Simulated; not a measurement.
# Ti3H at 8 levels of theory: results, times and hardware

Ti3H has 4 atoms, and is taken here with a charge of +1 and with spin multiplicity 3, which need not be its ground state. A run at the RPA@PBE/def2-TZVP level (141 basis functions) finished in 9.0 s, on 4 threads of an Intel Xeon Platinum 8175M (Skylake), building on an earlier run. Every run below took under five minutes.

Neighbour distances: Ti–Ti 2.26 to 2.67 Å, Ti–H 1.83 to 1.85 Å. Single points, run with an electronic-structure code. Settings: def2-TZVP (141 functions); unrestricted; no search from other starts; started from an earlier run. Each one ran with 4 threads of an Intel Xeon Platinum 8175M (Skylake).

| Method | Energy (hartree) | Correlation energy (hartree) | Wall time | Notes |
| --- | --- | --- | --- | --- |
| PBE-D4 | −2547.95981 | – | 11 s |  |
| B97M-V | −2547.95446 | – | 46 s |  |
| r²SCAN-D4 | −2548.51286 | – | 19 s |  |
| HF | −2545.52547 | – | 19 s |  |
| B3LYP-D4 | −2548.62997 | – | 18 s |  |
| PBE0-D4 | −2547.97827 | – | 15 s |  |
| ωB97M-V | −2548.37507 | – | 88 s |  |
| RPA@PBE | −2546.89784 | −1.72910 | 9.0 s | 15 frozen orbitals |

No ratio to PBE-D4 is drawn for the higher levels, because of a start from an earlier run. ⟨S²⟩ of the unrestricted determinant reaches 5.36, against 2.00 for a pure spin state.

The RPA@PBE run was launched with `dft run in.yaml --threads 4 --pin off --events-out ev --progress --plain --max-ram 3916MiB`.

Each time is the wall time of a single run on a shared host, where other jobs can slow it. The times of the program are those of a development build of December 2026. The results hold for the settings shown, and need not be converged.
